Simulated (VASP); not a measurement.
# Ga at 3 levels of theory: results, times and hardware

The system is a crystal of composition Ga. A relaxation of cell and atoms at the r²SCAN level (2 atoms, 14×14×14 k mesh) took 45 min in VASP, with 1 MPI rank on an Intel Xeon 6975P-C (Granite Rapids).

Starting cell: 2 atoms, space group I4_1/amd, edges of 3.860 Å, angles of 97.5°, 97.5° and 137.8°, 18.03 Å³ per atom. Relaxations of cell and atoms, run with VASP 6.6.1. Settings: plane waves to 600 eV with PAW (Ga_d); a 14×14×14 k mesh; no spin polarisation.

| Method | Relaxed volume (Å³/atom) | Gap (eV) | Wall time | Hardware |
| --- | --- | --- | --- | --- |
| LDA | 17.75 | none | 7.0 min | 1 MPI rank, Intel Xeon 6975P-C (Granite Rapids) |
| PBEsol | 18.35 | none | 7.9 min | 1 MPI rank, Intel Xeon Platinum 8259CL (Cascade Lake) |
| r²SCAN | 18.66 | none | 45 min | 1 MPI rank, Intel Xeon 6975P-C (Granite Rapids) |

No ratio to LDA is drawn for r²SCAN, because of possibly different numbers of steps. The cell relaxes to 18.66 Å³ per atom with r²SCAN, against 17.75 with LDA. A busy host probably lengthened the run of r²SCAN.

The r²SCAN run was launched with `mpirun -np 1 vasp_std > vasp.out`.

Each time is the wall time of a single run on a shared host, where other jobs can slow it. The results hold for the settings shown, and need not be converged.
